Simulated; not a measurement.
# CH2ClNOSi at 2 levels of theory: results, times and hardware

CH2ClNOSi (SMILES O[SiH]1N=C1Cl) has 7 atoms, and is taken here as neutral and with spin multiplicity 3, which need not be its ground state. A run at the ωB97X-V/def2-mTZVPP level (131 basis functions) took 29 s, on 2 threads of an Intel Xeon at 2.6 GHz. Every run below took under a minute.

Neighbour distances include: C–Cl 1.72 Å, Si–O 1.62 Å, Si–N 1.77 Å, Si–C 1.76 Å. Single point with forces, computed with an electronic-structure code. Settings: ANO-RCC-VTZP (186 functions); unrestricted. LDA took 8.0 s on 2 threads of an Intel Xeon at 2.6 GHz. Result: energy −917.09703 hartree, dipole 2.18 D.

Another geometry was used too. Neighbour distances include: C–Cl 1.91 Å, Si–O 1.64 Å, Si–N 1.88 Å, Si–C 1.81 Å. The geometry need not be a minimum. Single point with forces, computed with an electronic-structure code. Settings: def2-mTZVPP (131 functions); restricted open-shell. ωB97X-V took 29 s on 2 threads of an Intel Xeon at 2.6 GHz. Result: energy −918.64419 hartree, dipole 3.23 D.

The ωB97X-V/def2-mTZVPP run was launched with `dft run in.yaml --threads 2 --pin off --events-out ev --progress --plain --max-ram 4352MiB`.

Times are wall-clock times, each measured once on a host shared with other jobs, which makes it rough. The times of the program are those of a development build of December 2026. Unless noted, its times include a search for a lower state from other starts. Results belong to these settings; their convergence is not shown here.
